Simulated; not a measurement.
# Timings for C2H6BrClSi: r²SCAN, CCSD(T) and more

C2H6BrClSi (SMILES CC[SiH](Cl)Br) has 11 atoms, and is taken here as neutral and with spin multiplicity 1. A run at the CCSD(T)/def2-SVP level (126 basis functions) needed 32 s, on 2 threads of an Intel Xeon at 2.5 GHz (Skylake/Cascade Lake). Every run below took under a minute.

Neighbour distances include: Si–Br 2.24 Å, Si–Cl 2.08 Å, Si–C 1.87 Å, C–C 1.53 Å. Single points, run with an electronic-structure code. Hardware for each run: 2 threads of an Intel Xeon at 2.5 GHz (Skylake/Cascade Lake).

| Method | Basis | Energy (hartree) | Correlation energy (hartree) | HOMO–LUMO gap (eV) | Dipole (D) | Wall time | Notes |
| --- | --- | --- | --- | --- | --- | --- | --- |
| PBE0 | def2-SVPD (180 functions) | −3402.52680 | – | 8.08 | 2.24 | 16 s | also forces |
| MP2 | def2-TZVPP (278 functions) | −3401.18724 | −0.93783 | – | – | 22 s | 21 frozen orbitals |
| CCSD(T) | def2-SVP (126 functions) | −3400.40505 | −0.82039 | – | – | 32 s | 21 frozen orbitals |

No ratio to PBE0/def2-SVPD is drawn for MP2/def2-TZVPP or CCSD(T)/def2-SVP, since the runs differ in settings.

Another geometry was used too. Neighbour distances include: Si–Br 2.22 Å, Si–Cl 2.02 Å, Si–C 1.90 Å, C–C 1.53 Å. Single point, run with an electronic-structure code. Settings: def2-SVP (126 functions); no search from other starts. r²SCAN-D4 took 4.5 s on 2 threads of an Intel Xeon at 2.5 GHz (Skylake/Cascade Lake). Result: energy −3403.06467 hartree.

The CCSD(T)/def2-SVP run was launched with `dft run input.yaml --threads 2 --pin off --max-ram 4350MiB --events-out events.jsonl --progress --plain --runs-dir runs`.

Times are wall-clock times, each measured once on a shared host, where other jobs can slow it. The program was a development build of December 2026, and later builds may differ in speed. Unless noted, its times include a search for a lower state from other starts. Results belong to these settings; their convergence is not shown here.
